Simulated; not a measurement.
# How long does r²SCAN take for BSiN2H4?

BSiN2H4 (SMILES B=N[SiH]=[NH2+]) has 8 atoms, and is taken here with a charge of +1 and with spin multiplicity 1. A run at the r²SCAN-D4/def2-SVP level (80 basis functions) needed 0.40 s, on 2 threads of an AMD EPYC 9R45 (Zen 5). Every run below took under ten seconds.

Neighbour distances include: Si–N 1.67 Å, B–N 1.27 Å, Si–H 1.44 Å, N–H 1.01 Å. Single points, computed with an electronic-structure code. Each one ran with 2 threads of an AMD EPYC 9R45 (Zen 5).
- r²SCAN-D4 (def2-SVP, 80 functions; no search from other starts): 0.40 s; energy −425.74314 hartree, HOMO–LUMO gap 5.20 eV
- HF (STO-3G, 28 functions): 0.06 s; energy −419.66117 hartree

No ratio is drawn from the two times, since the runs differ in settings.

The r²SCAN-D4/def2-SVP run was launched with `dft run input.yaml --threads 2 --pin off --max-ram 4350MiB --events-out events.jsonl --progress --plain --runs-dir runs`.

Times are wall-clock times, each measured once on a host shared with other jobs, which makes it rough. The times of the program are those of a development build of December 2026. Unless noted, its times include a search for a lower state from other starts. Results belong to these settings; their convergence is not shown here.
